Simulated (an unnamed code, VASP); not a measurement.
# Timings for CsAuO12I4: r²SCAN, HSE06 and more

The system is a crystal of composition CsAuO12I4. A run at the HSE06 level (18 atoms, 2×2×2 k mesh) needed 31 min in VASP, on one NVIDIA H100 GPU and 4 MPI ranks on an AMD EPYC 7R13 (Zen 3).

Cell: 18 atoms, space group C2, edges of 7.502, 7.502 and 8.464 Å, angles of 107.2°, 107.2° and 44.5°, 17.59 Å³ per atom. Single points with forces and stress, run with VASP 6.6.1. Settings: no spin polarisation.
- r²SCAN (plane waves to 660 eV with PAW (Au, Cs_sv, I, O); 4×4×4 mesh; also fields on a grid): 67 min with 1 MPI rank on an AMD EPYC (Zen 5); gap 2.54 eV, pressure −0.1 GPa, largest force 0.098 eV/Å
- HSE06 (plane waves to 520 eV with PAW (Au, Cs_sv, I, O); 2×2×2 mesh; PRECFOCK = Fast): 31 min on one NVIDIA H100 GPU and 4 MPI ranks on an AMD EPYC 7R13 (Zen 3); gap 3.64 eV, pressure −1.6 GPa, largest force 0.727 eV/Å
- PBE0 (plane waves to 520 eV with PAW (Au, Cs_sv, I, O); 2×2×2 mesh; PRECFOCK = Fast): 17 min on one NVIDIA H100 GPU and 4 MPI ranks on an AMD EPYC 7R13 (Zen 3); gap 4.41 eV, pressure −1.8 GPa, largest force 0.725 eV/Å

No ratio to r²SCAN is drawn for HSE06 or PBE0, since the runs differ in hardware and settings. The times of r²SCAN, HSE06 and PBE0 include a first step with PBE, which took 15 min, 5.6 min and 2.5 min. A busy host probably lengthened the runs of HSE06 and PBE0.

Starting cell: 18 atoms, space group C2, edges of 7.433, 7.433 and 8.482 Å, angles of 107.5°, 107.5° and 44.2°, 17.16 Å³ per atom. Relaxation of cell and atoms, computed with the unnamed code. Settings: plane waves to 500 eV with PAW (an earlier set); a 2×2×2 k mesh; no spin polarisation; r²SCAN. Result: relaxed volume 17.59 Å³/atom, gap 2.59 eV.

Each step of the HSE06 run was launched with `mpirun -np 4 vasp_std > vasp.out`.

Each time is the wall time of a single run on a host shared with other jobs, which makes it rough. Other jobs may have used the GPU too. Gaps are read on the k mesh, which can miss the band edges. Results belong to these settings; their convergence is not shown here.
